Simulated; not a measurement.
# What PBE and PBE0 cost for C3H10O3Sn

C3H10O3Sn has 17 atoms, and is taken here with a charge of +1 and with spin multiplicity 2. A run at the PBE0-D4/def2-TZVP level (296 basis functions) needed 2.0 min, on 4 threads of an Intel Xeon at 2.7 GHz. Every run below took under five minutes.

Neighbour distances: Sn–O 2.01 Å, C–O 1.42 Å, Sn–H 1.71 Å, C–H 1.11 to 1.12 Å. Single points, run with an electronic-structure code. Settings: def2-TZVP (296 functions); unrestricted; no search from other starts; core potential. Each run used 4 threads of an Intel Xeon at 2.7 GHz.
- PBE-D4 (started from an earlier run): 12 s; energy −559.72440 hartree
- LC-ωPBE (started from an earlier run): 35 s; energy −559.90419 hartree
- PBE0-D4: 2.0 min; energy −559.71506 hartree

No ratio to PBE-D4 is drawn for LC-ωPBE or PBE0-D4, because of different settings or a start from an earlier run.

The PBE0-D4 run was launched with `dft run in.yaml --threads 4 --pin off --events-out ev --progress --plain --max-ram 4787MiB`.

Times are wall-clock times, each measured once on a host shared with other jobs, which makes it rough. The times of the program are those of a development build of December 2026. The results hold for the settings shown, and need not be converged.
